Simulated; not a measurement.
# Timings for C26H36O8: PBE and PBE0

C26H36O8 (SMILES CCC(C)(CC(C)(CC(C)(C)C(=O)OCc1ccccc1)C(=O)OC)C(=O)OC1CCOC1=O) has 70 atoms, and is taken here as neutral and with spin multiplicity 3, which need not be its ground state. A run at the PBE0-D4/def2-SVP level (656 basis functions) finished in 14 s, on one NVIDIA H100 GPU and 2 threads of an AMD EPYC 7R13 (Zen 3).

Neighbour distances: C–O 1.20 to 1.45 Å, C–C 1.40 to 1.57 Å, C–H 1.10 to 1.11 Å. Single points, computed with an electronic-structure code. Settings: def2-SVP (656 functions); unrestricted; no search from other starts; density fitting. Each run used one NVIDIA H100 GPU and 2 threads of an AMD EPYC 7R13 (Zen 3).

| Method | Energy (hartree) | Wall time | Notes |
| --- | --- | --- | --- |
| PBE-D4 | −1611.10288 | 12 s | started from an earlier run |
| PBE0-D4 | −1611.21580 | 14 s |  |

No cost ratio is given, since the runs differ in settings.

The PBE0-D4 run was launched with `dft run in.yaml --threads 2 --pin off --events-out ev --progress --plain --max-ram 22528MiB --backend cuda --devices 0, --max-vram 18GiB`.

Each time is the wall time of a single run on a shared host, where other jobs can slow it. Other jobs may have used the GPU too. The times of the program are those of a development build of December 2026. Results belong to these settings; their convergence is not shown here.
